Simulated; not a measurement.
# ZnC24 at 2 levels of theory: results, times and hardware

The system is a supercell of composition ZnC24 with a charge of +2 per cell. A run at the HSE06 level (25 atoms, 1×1×1 shifted k mesh) finished in 21 s, on one NVIDIA H100 GPU and 5 threads of an AMD EPYC 7R13 (Zen 3). Every run below took under a minute.

Cell: 25 atoms, edges of 5.026, 5.026 and 7.539 Å, angles of 60°, 5.39 Å³ per atom. Single point with forces, populations and analysis of states, computed with an electronic-structure code. Settings: plane waves to 420 eV with PAW; a 1×1×1 shifted k mesh; no spin polarisation; symmetry off. HSE06 took 21 s on one NVIDIA H100 GPU and 5 threads of an AMD EPYC 7R13 (Zen 3). Result: largest force 0.240 eV/Å.

At one k point in this cell, the results of HSE06 may be off. A busy host probably lengthened the run of HSE06.

Starting cell: 25 atoms, edges of 5.026, 5.026 and 7.539 Å, angles of 60°, 5.39 Å³ per atom. Its atoms' positions may differ from those above. Relaxation of the atoms, computed with an electronic-structure code. Further output: populations. Settings: plane waves to 420 eV with PAW; a 1×1×1 shifted k mesh; no spin polarisation; symmetry off. PBEsol took 32 s on one NVIDIA H100 GPU and 5 threads of an AMD EPYC 7R13 (Zen 3). Result: gap 4.43 eV.

A busy host probably lengthened the run of PBEsol.

The HSE06 run was launched with `dft run in.yaml --threads 5 --pin off --max-ram 61750MiB --runs-dir r --events-out ev --progress --plain --backend cuda --devices 0, --max-vram 37GiB`.

Each time is the wall time of a single run on a shared host, where other jobs can slow it. Other jobs may have used the GPU too. The program was a development build of December 2026, and later builds may differ in speed. Gaps lie between the cell's highest filled and lowest empty level on the k mesh. The 1×1×1 mesh is coarse, and a denser one would cost more. Results belong to these settings; their convergence is not shown here.
